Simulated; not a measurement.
# MgSiNH5O at 11 levels of theory: results, times and hardware

MgSiNH5O has 9 atoms, and is taken here with a charge of +1 and with spin multiplicity 2. A run at the CCSD(T)/def2-SVP level (89 basis functions) needed 48 s, on 1 thread of an Intel Xeon 6975P-C (Granite Rapids). Every run below took under five minutes.

Neighbour distances include: Si–O 1.61 Å, Mg–O 1.79 Å, Mg–N 1.88 Å, Si–H 1.49 Å. Single points, computed with an electronic-structure code. Settings: def2-SVP (89 functions); unrestricted. Each run used 1 thread of an Intel Xeon 6975P-C (Granite Rapids).

| Method | Energy (hartree) | Correlation energy (hartree) | Wall time | Notes |
| --- | --- | --- | --- | --- |
| PBE | −621.64548 | – | 13 s |  |
| revPBE | −621.92769 | – | 14 s |  |
| r²SCAN | −621.95389 | – | 27 s |  |
| HF | −620.33190 | – | 3.6 s |  |
| B3LYP | −622.11237 | – | 20 s |  |
| PBE0 | −621.68658 | – | 21 s |  |
| ωB97M-V | −621.96856 | – | 70 s |  |
| B2PLYP | −621.69777 | – | 11 s | 8 frozen orbitals |
| MP2 | −620.78256 | −0.45066 | 3.3 s | 8 frozen orbitals |
| RPA@PBE0 | −621.00990 | −0.74296 | 30 s | 8 frozen orbitals |
| CCSD(T) | −620.83297 | −0.50107 | 48 s | 8 frozen orbitals |

No ratio to PBE is drawn for the higher levels, because of different settings or searches for a lower state. MP2 gives 90 % of the correlation energy of CCSD(T).

The CCSD(T) run was launched with `dft run run.yaml --threads 1 --pin off --max-ram 2610MiB --events-out events.jsonl --progress --plain --runs-dir runs`.

Each time is the wall time of a single run on a host shared with other jobs, which makes it rough. The times of the program are those of a development build of December 2026. Unless noted, its times include a search for a lower state from other starts. Results belong to these settings; their convergence is not shown here.
